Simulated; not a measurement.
CH5AlOSe at 8 levels of theory: results, times and hardware

CH5AlOSe (SMILES [CH3][Al]([OH])[SeH]) has 9 atoms, and is taken here as neutral and with spin multiplicity 1. A run at the CCSD(T)/def2-TZVPP level (222 basis functions) took 2.0 min, on 4 threads of an Arm Neoverse V1. Every run below took under five minutes.

Neighbour distances include: Al–Se 2.33 Å, Al–O 1.69 Å, Al–C 1.94 Å, Se–H 1.47 Å. Single points, computed with an electronic-structure code. Each run used 4 threads of an Arm Neoverse V1.

Method     Basis                       Energy (hartree)  Correlation energy (hartree)  HOMO–LUMO gap (eV)  Dipole (D)  Wall time  Notes
PBE-D4     def2-TZVPP (222 functions)  −2759.86385       –                             5.02                0.65        2.5 s      also forces
r²SCAN-D4  def2-TZVPP (222 functions)  −2760.40029       –                             5.76                0.73        5.0 s      also forces
B3LYP-D4   def2-TZVPP (222 functions)  −2760.57143       –                             6.41                0.65        4.7 s      also forces
PBE0-D4    def2-TZVPP (222 functions)  −2759.97220       –                             6.96                –           3.2 s
ωB97X-V    def2-TZVPP (222 functions)  −2760.19735       –                             11.10               –           8.0 s
B2PLYP     def2-TZVPP (222 functions)  −2759.91611       –                             –                   –           5.0 s      16 frozen orbitals
MP2        def2-QZVPP (423 functions)  −2758.75613       −1.11326                      –                   –           20 s       16 frozen orbitals
CCSD(T)    def2-TZVPP (222 functions)  −2758.41196       −0.82921                      –                   –           2.0 min    16 frozen orbitals

At the same numerical settings on the same kind of machine, r²SCAN-D4/def2-TZVPP took about 2.0 times as long as PBE-D4/def2-TZVPP, and B3LYP-D4/def2-TZVPP about 1.9 times. No ratio to PBE-D4/def2-TZVPP is drawn for the other higher levels, since the runs differ in settings.

The CCSD(T)/def2-TZVPP run was launched with:
    dft run in.yaml --threads 4 --pin off --events-out ev --progress --plain --max-ram 10444MiB

Times are wall-clock times, each measured once on a host shared with other jobs, which makes it rough. The program was a development build of December 2026, and later builds may differ in speed. Unless noted, its times include a search for a lower state from other starts. The results hold for the settings shown, and need not be converged.
